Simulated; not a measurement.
# CH7FSi: results and run times by method

CH7FSi has 10 atoms, and is taken here as neutral and with spin multiplicity 1. A run at the CCSD(T)/def2-TZVPP level (202 basis functions) finished in 59 s, on 2 threads of an Arm Neoverse V2.

Neighbour distances include: Si–F 1.61 Å, Si–C 1.85 Å, Si–H 1.48 Å, C–H 1.09 Å. No bond of normal length joins CH5FSi and H2, which come within 2.70 Å. The geometry need not be a minimum. Single points, computed with an electronic-structure code. Hardware for each run: 2 threads of an Arm Neoverse V2.

| Method | Basis | Energy (hartree) | Correlation energy (hartree) | HOMO–LUMO gap (eV) | Wall time | Notes |
| --- | --- | --- | --- | --- | --- | --- |
| LDA | def2-TZVPP (202 functions) | −429.52200 | – | – | 1.1 s |  |
| PBE-D4 | def2-TZVPP (202 functions) | −431.44912 | – | – | 2.0 s |  |
| B97M-V | def2-TZVPP (202 functions) | −431.65459 | – | – | 9.0 s |  |
| r²SCAN-D4 | def2-TZVPP (202 functions) | −431.66867 | – | – | 3.6 s |  |
| HF | STO-3G (26 functions) | −425.10084 | – | – | 0.10 s |  |
| B3LYP-D4 | def2-TZVPP (202 functions) | −431.80740 | – | – | 2.4 s |  |
| PBE0-D4 | def2-TZVPP (202 functions) | −431.49148 | – | 9.70 | 2.8 s |  |
| ωB97M-V | def2-TZVPP (202 functions) | −431.67442 | – | – | 8.0 s |  |
| PBE-QIDH | def2-TZVPP (202 functions) | −431.39156 | – | – | 4.2 s | 7 frozen orbitals |
| MP2 | def2-QZVPP (394 functions) | −431.08560 | −0.63703 | – | 16 s | 7 frozen orbitals |
| RPA@PBE | def2-TZVPP (202 functions) | −431.39985 | −1.00764 | – | 4.3 s | 7 frozen orbitals |
| CCSD(T) | def2-TZVPP (202 functions) | −431.07901 | −0.64732 | – | 59 s | 7 frozen orbitals |

On like hardware and at like settings, PBE-QIDH/def2-TZVPP took about 2.1 times as long as PBE-D4/def2-TZVPP, RPA@PBE/def2-TZVPP about 2.2 times and CCSD(T)/def2-TZVPP about 30 times. No ratio to PBE-D4/def2-TZVPP is drawn for MP2/def2-QZVPP, since the runs differ in settings.

The CCSD(T)/def2-TZVPP run was launched with `dft run in.yaml --threads 2 --pin off --events-out ev --progress --plain --max-ram 4352MiB`.

Times are wall-clock times, each measured once on a shared host, where other jobs can slow it. The program was a development build of December 2026, and later builds may differ in speed. Unless noted, its times include a search for a lower state from other starts. The results hold for the settings shown, and need not be converged.
